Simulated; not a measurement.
# What PBE and HSE06 cost for Al32O47

The system is a supercell of composition Al32O47 with a charge of −1 per cell. A run at the HSE06 level (79 atoms, 1×1×1 k mesh) needed 33 s, on one NVIDIA H100 GPU and 4 threads of an AMD EPYC 7R13 (Zen 3), building on an earlier run.

Cell: 79 atoms, edges of 10.361 Å, angles of 55.3°, 8.87 Å³ per atom. Single points with forces, computed with an electronic-structure code. Settings: spin-polarised; total moment held. Each run used one NVIDIA H100 GPU and 4 threads of an AMD EPYC 7R13 (Zen 3).

| Method | Basis | k mesh | Gap (eV) | Largest force (eV/Å) | Net moment (μB) | Wall time | Notes |
| --- | --- | --- | --- | --- | --- | --- | --- |
| PBE | PAW (an earlier set), 420 eV | 2×2×2 shifted | none | 0.666 | 1.00 | 13 s | started from an earlier run; also populations, field gradients and analysis of states |
| r²SCAN | PAW (an earlier set), 500 eV | 1×1×1 | 0.06 | 0.184 | 1.00 | 4.3 s |  |
| HSE06 | PAW (an earlier set), 420 eV | 1×1×1 | 0.36 | 0.209 | 1.00 | 33 s | started from an earlier run; also populations, field gradients and analysis of states |

No ratio to PBE is drawn for r²SCAN or HSE06, since the runs differ in settings. At one k point in this cell, the results of HSE06 may be off.

Each time is the wall time of a single run on a shared host, where other jobs can slow it. Other jobs may have used the GPU too. The times of the program are those of a development build of December 2026. With spin, its times can include a search for a lower state. Gaps lie between the cell's highest filled and lowest empty level on the k mesh. The 1×1×1 mesh is coarse, and a denser one would cost more. Results belong to these settings; their convergence is not shown here.
